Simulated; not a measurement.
H2OBr2: results and run times by method

H2OBr2 (SMILES BrBr.O) has 5 atoms, and is taken here as neutral and with spin multiplicity 1. A run at the CCSD(T)/def2-TZVPPD level (188 basis functions) finished in 50 s, on 4 threads of an Intel Xeon Platinum 8259CL (Cascade Lake). Every run below took under a minute.

Neighbour distances: Br–Br 2.30 Å, O–H 0.96 Å. No bond of normal length joins H2O and Br2, which come within 2.69 Å. Single points, computed with an electronic-structure code. Each run used 4 threads of an Intel Xeon Platinum 8259CL (Cascade Lake).

Method     Basis                        Energy (hartree)  Correlation energy (hartree)  HOMO–LUMO gap (eV)  Wall time  Notes
BLYP-D4    def2-TZVPPD (188 functions)  −5224.82410       –                             –                   1.5 s
PBE-D4     def2-TZVPPD (188 functions)  −5223.92828       –                             –                   1.4 s
B97M-V     def2-TZVPPD (188 functions)  −5223.82277       –                             –                   4.5 s
r²SCAN-D4  def2-TZVPPD (188 functions)  −5224.70547       –                             –                   2.3 s
HF         STO-3G (43 functions)        −5164.29044       –                             –                   0.20 s
B3LYP-D4   def2-TZVPPD (188 functions)  −5224.83971       –                             –                   2.2 s
PBE0-D4    def2-TZVPPD (188 functions)  −5224.09989       –                             4.80                2.2 s
ωB97M-V    def2-TZVPPD (188 functions)  −5224.45772       –                             –                   5.5 s
B2PLYP     def2-TZVPPD (188 functions)  −5223.95928       –                             –                   3.7 s      19 frozen orbitals
MP2        def2-QZVPPD (328 functions)  −5222.46179       −1.47375                      –                   11 s       19 frozen orbitals
CCSD(T)    def2-TZVPPD (188 functions)  −5221.74948       −0.86321                      –                   50 s       19 frozen orbitals

At the same numerical settings on the same kind of machine, ωB97M-V/def2-TZVPPD took about 3.8 times as long as PBE-D4/def2-TZVPPD, B2PLYP/def2-TZVPPD about 2.6 times and CCSD(T)/def2-TZVPPD about 34 times. No ratio to PBE-D4/def2-TZVPPD is drawn for MP2/def2-QZVPPD, since the runs differ in settings.

The CCSD(T)/def2-TZVPPD run was launched with:
    dft run in.yaml --threads 4 --pin off --events-out ev --progress --plain --max-ram 9574MiB

Times are wall-clock times, each measured once on a host shared with other jobs, which makes it rough. The program was a development build of December 2026, and later builds may differ in speed. Unless noted, its times include a search for a lower state from other starts. The results hold for the settings shown, and need not be converged.
